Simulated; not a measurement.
# The cost of calculations on SiN2H7F

SiN2H7F has 11 atoms, and is taken here as neutral and with spin multiplicity 1. A geometry optimisation at the B3LYP/6-31G* level (78 basis functions) needed 18 s, on 2 threads of an Arm Neoverse V2. Every run below took under a minute.

Neighbour distances at the start: Si–F 1.65 Å, Si–N 1.71 Å, Si–H 1.48 Å, N–H 1.01 to 1.02 Å. No bond of normal length joins SiNH4F and NH3, which come within 2.18 Å. Geometry optimisation, computed with an electronic-structure code. Settings: 6-31G* (78 functions). B3LYP took 18 s on 2 threads of an Arm Neoverse V2. Result: energy −503.12609 hartree, dipole 3.02 D.

Neighbour distances at the start: Si–F 1.61 Å, Si–N 1.70 Å, Si–H 1.48 to 1.49 Å, N–H 1.01 to 1.04 Å. No bond of normal length joins SiNH4F and NH3, which come within 2.12 Å. Geometry optimisation, computed with an electronic-structure code. Settings: 6-31G* (78 functions). r²SCAN-D4 took 27 s on 2 threads of an Arm Neoverse V2. Result: energy −502.97088 hartree, dipole 2.29 D.

The B3LYP run was launched with `dft run input.yaml --threads 2 --pin off --max-ram 3072MiB --backend cpu --events-out ev --progress --plain --runs-dir out`.

Each time is the wall time of a single run on a shared host, where other jobs can slow it. The program was a development build of December 2026, and later builds may differ in speed. Unless noted, its times include a search for a lower state from other starts. Results belong to these settings; their convergence is not shown here.
